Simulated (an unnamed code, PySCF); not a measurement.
# Timings for C3H8BrGeN: OPBE, PBE0 and more

C3H8BrGeN (SMILES C=CC[NH][GeH2][Br]) has 14 atoms, and is taken here as neutral and with spin multiplicity 1. An NMR calculation at the PBE0/STO-3G level (64 basis functions) finished in 22 s in PySCF, on 1 thread of an Intel Xeon Platinum 8259CL (Cascade Lake). Every run below took under a minute.

Neighbour distances include: Ge–Br 2.27 Å, Ge–N 1.81 Å, C–N 1.45 Å, C–C 1.32 to 1.50 Å. NMR calculations with field gradients, computed with PySCF 2.14.0 (with in-house routines). Settings: density fitting. Hardware for each run: 1 thread of an Intel Xeon Platinum 8259CL (Cascade Lake).
- OPBE (pcseg-1, 150 functions; continuum solvent, benzene): 29 s; mean C shielding 94.5 ppm, mean H shielding 27.00 ppm, HOMO–LUMO gap 5.03 eV
- PBE0 (STO-3G, 64 functions; also fields on a grid): 22 s; mean C shielding 150.1 ppm, mean H shielding 30.11 ppm, HOMO–LUMO gap 7.34 eV

No ratio is drawn from the two times, since the runs differ in settings.

Another geometry was used too. Neighbour distances include: Ge–Br 2.26 Å, Ge–N 1.81 Å, C–N 1.46 Å, C–C 1.32 to 1.50 Å. Single point, run with the unnamed code. Settings: def2-SVP (160 functions); no search from other starts. r²SCAN-D4 result: energy −4824.24018 hartree.

The r²SCAN-D4/def2-SVP run was launched with `dft run input.yaml --threads 4 --pin off --max-ram 7830MiB --events-out events.jsonl --progress --plain --runs-dir runs`.

Each time is the wall time of a single run on a shared host, where other jobs can slow it. The unnamed code was a development build of December 2026. Results belong to these settings; their convergence is not shown here.
